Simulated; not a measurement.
Timings for Si3H7OBr: r²SCAN, CCSD(T) and more

Si3H7OBr (SMILES O[Si]([SiH3])([SiH3])Br) has 12 atoms, and is taken here as neutral and with spin multiplicity 1. A run at the CCSD(T)/def2-SVP level (135 basis functions) took 61 s, on 2 threads of an AMD EPYC (Zen 3). Every run below took under five minutes.

Neighbour distances include: Si–Br 2.28 Å, Si–Si 2.34 to 2.35 Å, Si–O 1.67 Å, Si–H 1.49 Å. Single points, computed with an electronic-structure code. Each one ran with 2 threads of an AMD EPYC (Zen 3).

Method   Basis                       Energy (hartree)  Correlation energy (hartree)  Wall time  Notes
MP2      def2-TZVPP (303 functions)  −3519.20253       −0.88839                      37 s       25 frozen orbitals
CCSD(T)  def2-SVP (135 functions)    −3518.38053       −0.79489                      61 s       25 frozen orbitals

No cost ratio is given, since the runs differ in settings.

Another geometry was used too. Neighbour distances include: Si–Br 2.26 Å, Si–Si 2.33 Å, Si–O 1.64 Å, Si–H 1.46 to 1.47 Å. Single point, computed with an electronic-structure code. Settings: def2-SVP (135 functions); no search from other starts. r²SCAN-D4 took 7.2 s on 2 threads of an AMD EPYC (Zen 3). Result: energy −3521.36834 hartree, HOMO–LUMO gap 5.08 eV.

The CCSD(T)/def2-SVP run was launched with:
    dft run input.yaml --threads 2 --pin off --max-ram 5220MiB --events-out events.jsonl --progress --plain --runs-dir runs

Times are wall-clock times, each measured once on a host shared with other jobs, which makes it rough. The times of the program are those of a development build of December 2026. Unless noted, its times include a search for a lower state from other starts. The results hold for the settings shown, and need not be converged.
